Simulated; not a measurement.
# C3H8B2FN: results and run times by method

C3H8B2FN (SMILES FBNBC1CC1) has 15 atoms, and is taken here as neutral and with spin multiplicity 1. A run at the CCSD(T)/def2-SVP level (138 basis functions) took 21 s, on 4 threads of an Arm Neoverse V2. Every run below took under a minute.

Neighbour distances include: B–F 1.33 Å, C–C 1.48 to 1.52 Å, B–N 1.42 to 1.43 Å, B–C 1.54 Å. Single points, computed with an electronic-structure code. Hardware for each run: 4 threads of an Arm Neoverse V2.
- MP2 (def2-TZVPP, 329 functions; 7 frozen orbitals): 6.0 s; energy −322.91725 hartree, correlation energy −1.15318 hartree
- CCSD(T) (def2-SVP, 138 functions; 7 frozen orbitals): 21 s; energy −322.41153 hartree, correlation energy −1.01512 hartree

No ratio is drawn from the two times, since the runs differ in settings.

Another geometry was used too. Neighbour distances include: B–F 1.33 Å, C–C 1.48 to 1.52 Å, B–N 1.40 to 1.42 Å, B–C 1.56 Å. Single point, computed with an electronic-structure code. Settings: def2-SVP (138 functions); no search from other starts. r²SCAN-D4 took 1.5 s on 4 threads of an Arm Neoverse V2. Result: energy −323.11286 hartree.

The CCSD(T)/def2-SVP run was launched with `dft run input.yaml --threads 4 --pin off --max-ram 7830MiB --events-out events.jsonl --progress --plain --runs-dir runs`.

Times are wall-clock times, each measured once on a host shared with other jobs, which makes it rough. The program was a development build of December 2026, and later builds may differ in speed. Unless noted, its times include a search for a lower state from other starts. Results belong to these settings; their convergence is not shown here.
